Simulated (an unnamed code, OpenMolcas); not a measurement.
# CuClF3: results and run times by method

CuClF3 has 5 atoms, and is taken here with a charge of −2 and with spin multiplicity 2. A geometry optimisation at the PBE0-D4/def2-SVPD level (130 basis functions) needed 3.3 min in the unnamed code, on 1 thread of an Arm Neoverse V1.

Neighbour distances at the start: Cu–Cl 2.50 Å, Cu–F 1.92 to 1.95 Å. Geometry optimisation, computed with the unnamed code. Settings: def2-SVPD (130 functions); unrestricted. PBE0-D4 took 3.3 min on 1 thread of an Arm Neoverse V1. Result: energy −2399.10891 hartree.

Another geometry was used too. Neighbour distances: Cu–Cl 2.15 Å, Cu–F 1.85 to 1.92 Å. Single point, run with OpenMolcas 26.06. Settings: ANO-R0 (39 functions); restricted open-shell; sfX2C. HF result: energy −2411.85502 hartree.

The PBE0-D4/def2-SVPD run was launched with `dft run input.yaml --threads 1 --pin off --max-ram 2560MiB --backend cpu --events-out ev --progress --plain --runs-dir out`.

Times are wall-clock times, each measured once on a host shared with other jobs, which makes it rough. The times of the unnamed code are those of a development build of December 2026. Unless noted, its times include a search for a lower state from other starts. Results belong to these settings; their convergence is not shown here.
